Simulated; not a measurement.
# RuNO3 at 3 levels of theory: results, times and hardware

RuNO3 has 5 atoms, and is taken here as neutral and with spin multiplicity 2. A run at the PBE0-D4/def2-TZVPD level (197 basis functions) finished in 12 s, on 4 threads of an Arm Neoverse V2, building on an earlier run.

Neighbour distances: Ru–O 1.75 Å, Ru–N 1.67 Å. Single points, run with an electronic-structure code. Settings: def2-TZVPD (197 functions); unrestricted; no search from other starts; core potential; started from an earlier run. Each one ran with 4 threads of an Arm Neoverse V2.

| Method | Energy (hartree) | Wall time |
| --- | --- | --- |
| PBE-D4 | −375.13534 | 8.0 s |
| r²SCAN-D4 | −375.26577 | 19 s |
| PBE0-D4 | −374.97574 | 12 s |

No ratio to PBE-D4 is drawn for r²SCAN-D4 or PBE0-D4, because of a start from an earlier run.

The PBE0-D4 run was launched with `dft run in.yaml --threads 4 --pin off --events-out ev --progress --plain --max-ram 3916MiB`.

Each time is the wall time of a single run on a shared host, where other jobs can slow it. The program was a development build of December 2026, and later builds may differ in speed. Results belong to these settings; their convergence is not shown here.
